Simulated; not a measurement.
# What PBE and CCSD(T) cost for C2H2NSi

C2H2NSi has 6 atoms, and is taken here as neutral and with spin multiplicity 2. A run at the CCSD(T)/def2-TZVPP level (163 basis functions) took 89 s, on 2 threads of an Arm Neoverse V2. Every run below took under five minutes.

Neighbour distances include: Si–N 1.64 Å, C–N 1.26 Å, C–C 1.23 Å, Si–H 1.52 Å. Single points, computed with an electronic-structure code. Settings: def2-TZVPP (163 functions); unrestricted. Each one ran with 2 threads of an Arm Neoverse V2.

| Method | Energy (hartree) | Correlation energy (hartree) | Wall time | Notes |
| --- | --- | --- | --- | --- |
| PBE-D4 | −421.29156 | – | 3.0 s |  |
| r²SCAN-D4 | −421.49074 | – | 8.5 s |  |
| B3LYP-D4 | −421.62339 | – | 4.1 s |  |
| PBE0-D4 | −421.30889 | – | 4.2 s |  |
| ωB97M-V | −421.51720 | – | 24 s |  |
| CCSD(T) | −420.85261 | −0.63158 | 89 s | 8 frozen orbitals |

No ratio to PBE-D4 is drawn for the higher levels, because of different settings or searches for a lower state. ⟨S²⟩ of the unrestricted determinant reaches 1.03, against 0.75 for a pure spin state. The T1 diagnostic reaches 0.051, so coupled cluster is less dependable here than usual.

The CCSD(T) run was launched with `dft run in.yaml --threads 2 --pin off --events-out ev --progress --plain --max-ram 4352MiB`.

Times are wall-clock times, each measured once on a shared host, where other jobs can slow it. The program was a development build of December 2026, and later builds may differ in speed. Unless noted, its times include a search for a lower state from other starts. The results hold for the settings shown, and need not be converged.
